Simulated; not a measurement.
The cost of calculations on Ge2Si

Ge2Si has 3 atoms, and is taken here as neutral and with spin multiplicity 1. A run at the RPA@PBE/cc-pVDZ level (72 basis functions) needed 46 s, on 1 thread of an Arm Neoverse V1. Every run below took under five minutes.

Neighbour distances: Ge–Si 2.29 Å. Single points, run with an electronic-structure code. Settings: cc-pVDZ (72 functions); unrestricted. Hardware for each run: 1 thread of an Arm Neoverse V1.

Method   Energy (hartree)  Correlation energy (hartree)  Wall time  Notes
PBE      −4442.61106       –                             28 s
B97M-V   −4442.50815       –                             1.7 min
r²SCAN   −4443.32018       –                             89 s
HF       −4439.53800       –                             25 s
B3LYP    −4443.48067       –                             15 s
PBE0     −4442.72407       –                             28 s
ωB97M-V  −4443.11465       –                             81 s
B2PLYP   −4442.40804       –                             30 s       33 frozen orbitals
RPA@PBE  −4439.90388       −0.45433                      46 s       33 frozen orbitals

No ratio to PBE is drawn for the higher levels, because of searches for a lower state. ⟨S²⟩ of the unrestricted determinant reaches 1.52, against 0.00 for a pure spin state.

The RPA@PBE run was launched with:
    dft run in.yaml --threads 1 --pin off --events-out ev --progress --plain --max-ram 2393MiB

Times are wall-clock times, each measured once on a host shared with other jobs, which makes it rough. The program was a development build of December 2026, and later builds may differ in speed. Unless noted, its times include a search for a lower state from other starts. Results belong to these settings; their convergence is not shown here.
